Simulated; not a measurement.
What HF and r²SCAN cost for NaNH2O

NaNH2O has 5 atoms, and is taken here as neutral and with spin multiplicity 1. A run at the r²SCAN-D4/def2-SVP level (53 basis functions) needed 1.4 s, on 1 thread of an Arm Neoverse V1. Every run below took under ten seconds.

Neighbour distances include: Na–O 2.79 Å, Na–N 2.43 Å, N–O 1.25 Å, Na–H 1.67 to 2.28 Å. Single points, run with an electronic-structure code. Hardware for each run: 1 thread of an Arm Neoverse V1.

Method     Basis                    Energy (hartree)  Wall time  Notes
r²SCAN-D4  def2-SVP (53 functions)  −293.03126        1.4 s      no search from other starts
HF         STO-3G (21 functions)    −288.40191        0.10 s

No cost ratio is given, since the runs differ in settings.

The r²SCAN-D4/def2-SVP run was launched with:
    dft run input.yaml --threads 1 --pin off --max-ram 2610MiB --events-out events.jsonl --progress --plain --runs-dir runs

Times are wall-clock times, each measured once on a host shared with other jobs, which makes it rough. The times of the program are those of a development build of December 2026. Unless noted, its times include a search for a lower state from other starts. Results belong to these settings; their convergence is not shown here.
